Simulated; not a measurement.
# The cost of calculations on GaBSiNH6F

GaBSiNH6F (SMILES N[SiH]([GaH2])BF) has 11 atoms, and is taken here as neutral and with spin multiplicity 1. A run at the CCSD(T)/def2-TZVPP level (267 basis functions) finished in 2.7 min, on 4 threads of an Intel Xeon Platinum 8488C (Sapphire Rapids). Every run below took under five minutes.

Neighbour distances include: Ga–Si 2.41 Å, Si–N 1.73 Å, B–Si 2.02 Å, B–F 1.32 Å. Single points, run with an electronic-structure code. Hardware for each run: 4 threads of an Intel Xeon Platinum 8488C (Sapphire Rapids).

| Method | Basis | Energy (hartree) | Correlation energy (hartree) | HOMO–LUMO gap (eV) | Dipole (D) | Wall time | Notes |
| --- | --- | --- | --- | --- | --- | --- | --- |
| LDA | def2-TZVPP (267 functions) | −2391.93766 | – | 2.80 | – | 1.2 s |  |
| revPBE-D4 | def2-TZVPP (267 functions) | −2397.29330 | – | 3.00 | – | 1.9 s |  |
| B97M-V | def2-TZVPP (267 functions) | −2397.05864 | – | 3.36 | – | 7.0 s |  |
| r²SCAN-D4 | def2-TZVPP (267 functions) | −2397.40565 | – | 3.42 | 1.52 | 3.5 s | also forces |
| HSE06-D4 | def2-TZVPP (267 functions) | −2396.94895 | – | 4.18 | – | 3.3 s |  |
| PBE0-D4 | def2-TZVPP (267 functions) | −2396.96565 | – | 4.95 | – | 2.9 s |  |
| ωB97X-V | def2-TZVPP (267 functions) | −2397.25241 | – | 9.12 | – | 7.0 s |  |
| B2PLYP | def2-TZVPP (267 functions) | −2396.91991 | – | – | – | 5.5 s | 17 frozen orbitals |
| MP2 | def2-QZVPP (510 functions) | −2395.65627 | −1.21333 | – | – | 23 s | 17 frozen orbitals |
| RPA@PBE | def2-TZVPP (267 functions) | −2395.79935 | −1.49593 | – | – | 4.7 s | 17 frozen orbitals |
| CCSD(T) | def2-TZVPP (267 functions) | −2395.36883 | −0.98384 | – | – | 2.7 min | 17 frozen orbitals |

At the same numerical settings on the same kind of machine, B2PLYP/def2-TZVPP took about 4.6 times as long as LDA/def2-TZVPP, RPA@PBE/def2-TZVPP about 3.9 times and CCSD(T)/def2-TZVPP about 130 times. No ratio to LDA/def2-TZVPP is drawn for r²SCAN-D4/def2-TZVPP or MP2/def2-QZVPP, since the runs differ in settings.

The CCSD(T)/def2-TZVPP run was launched with `dft run in.yaml --threads 4 --pin off --events-out ev --progress --plain --max-ram 10444MiB`.

Each time is the wall time of a single run on a host shared with other jobs, which makes it rough. The program was a development build of December 2026, and later builds may differ in speed. Unless noted, its times include a search for a lower state from other starts. Results belong to these settings; their convergence is not shown here.
